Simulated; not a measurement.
CH5BS: results and run times by method

CH5BS has 8 atoms, and is taken here with a charge of −1 and with spin multiplicity 2. A run at the HSE06-D3(BJ)-ATM/def2-TZVP level (129 basis functions) took 11 s, on 2 threads of an Arm Neoverse V1. Every run below took under a minute.

Neighbour distances include: C–S 1.81 Å, B–C 1.55 Å, S–H 1.34 Å, C–H 1.10 Å. Single point with forces, computed with an electronic-structure code. Settings: ANO-RCC-VTZP (164 functions); unrestricted. wPBEh took 18 s on 2 threads of an Arm Neoverse V1. Result: energy −465.06893 hartree.

Another geometry was used too. Neighbour distances include: C–S 1.85 Å, B–C 1.53 Å, S–H 1.32 Å, C–H 1.11 to 1.12 Å. The geometry need not be a minimum. Single point, run with an electronic-structure code. Settings: def2-TZVP (129 functions); unrestricted. HSE06-D3(BJ)-ATM took 11 s on 2 threads of an Arm Neoverse V1. Result: energy −463.91123 hartree.

The HSE06-D3(BJ)-ATM/def2-TZVP run was launched with:
    dft run in.yaml --threads 2 --pin off --events-out ev --progress --plain --max-ram 4352MiB

Times are wall-clock times, each measured once on a host shared with other jobs, which makes it rough. The times of the program are those of a development build of December 2026. Unless noted, its times include a search for a lower state from other starts. The results hold for the settings shown, and need not be converged.
